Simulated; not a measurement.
# What PBE and r²SCAN cost for TiSb

The system is a crystal of composition TiSb. A relaxation of cell and atoms at the r²SCAN level (4 atoms, 12×12×8 k mesh) needed 2.3 min, on 1 thread of a virtual AMD Turin (Zen 5). Every run below took under five minutes.

Starting cell: 4 atoms, space group P6_3/mmc, edges of 4.103, 4.103 and 6.284 Å, angles of 90°, 90° and 120°, 22.91 Å³ per atom. Relaxations of cell and atoms, run with an electronic-structure code. Settings: a 12×12×8 k mesh; no spin polarisation.
- PBE (plane waves to 520 eV with PAW; also fields on a grid): 68 s on 4 threads of an Arm Neoverse N1; relaxed volume 22.20 Å³/atom, no gap
- PBEsol (plane waves to 520 eV with PAW): 43 s on 4 threads of an Arm Neoverse V1; relaxed volume 21.30 Å³/atom, no gap
- r²SCAN (plane waves to 500 eV with PAW): 2.3 min on 1 thread of a virtual AMD Turin (Zen 5); relaxed volume 22.02 Å³/atom, no gap

No ratio to PBE is drawn for r²SCAN, since the runs differ in hardware and settings.

The r²SCAN run was launched with `dft run input.yaml --threads 1 --pin off --max-ram 3072MiB --backend cpu --events-out ev --progress --plain --runs-dir out`.

Times are wall-clock times, each measured once on a host shared with other jobs, which makes it rough. The times of the program are those of a development build of December 2026. Results belong to these settings; their convergence is not shown here.
